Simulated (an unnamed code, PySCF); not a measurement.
# How long does CCSD(T) take for C4H10OSi?

C4H10OSi (SMILES CC(C=O)C[SiH3]) has 16 atoms, and is taken here as neutral and with spin multiplicity 1. A run at the CCSD(T)/def2-SVP level (138 basis functions) took 31 s in the unnamed code, on 2 threads of an Intel Xeon Platinum 8259CL (Cascade Lake).

Neighbour distances include: Si–C 1.91 Å, C–O 1.21 Å, C–C 1.52 to 1.54 Å, Si–H 1.50 to 1.51 Å. Single points, run with the unnamed code. Each one ran with 2 threads of an Intel Xeon Platinum 8259CL (Cascade Lake).

| Method | Basis | Energy (hartree) | Correlation energy (hartree) | Wall time | Notes |
| --- | --- | --- | --- | --- | --- |
| MP2 | def2-TZVPP (337 functions) | −522.21729 | −1.04292 | 17 s | 10 frozen orbitals |
| CCSD(T) | def2-SVP (138 functions) | −521.75861 | −0.94726 | 31 s | 10 frozen orbitals |

No ratio is drawn from the two times, since the runs differ in settings.

Another geometry was used too. Neighbour distances include: Si–C 1.89 Å, C–O 1.20 Å, C–C 1.51 to 1.53 Å, Si–H 1.49 to 1.50 Å. Single point, computed with PySCF 2.14.0 (with in-house routines). Settings: ma-def2-SVP (162 functions); density fitting; ωB97X-D3(BJ). Result: energy −523.02629 hartree, HOMO–LUMO gap 11.24 eV, dipole 3.04 D.

Another geometry was used too. Neighbour distances include: Si–C 1.91 Å, C–O 1.20 Å, C–C 1.50 to 1.53 Å, Si–H 1.46 to 1.48 Å. Single point, run with the unnamed code. Settings: def2-SVP (138 functions); no search from other starts. r²SCAN-D4 took 3.0 s on 2 threads of an Intel Xeon Platinum 8259CL (Cascade Lake). Result: energy −522.71564 hartree, HOMO–LUMO gap 4.42 eV.

The CCSD(T)/def2-SVP run was launched with `dft run input.yaml --threads 2 --pin off --max-ram 5220MiB --events-out events.jsonl --progress --plain --runs-dir runs`.

Times are wall-clock times, each measured once on a host shared with other jobs, which makes it rough. The unnamed code was a development build of December 2026, and later builds may differ in speed. Unless noted, its times include a search for a lower state from other starts. Results belong to these settings; their convergence is not shown here.
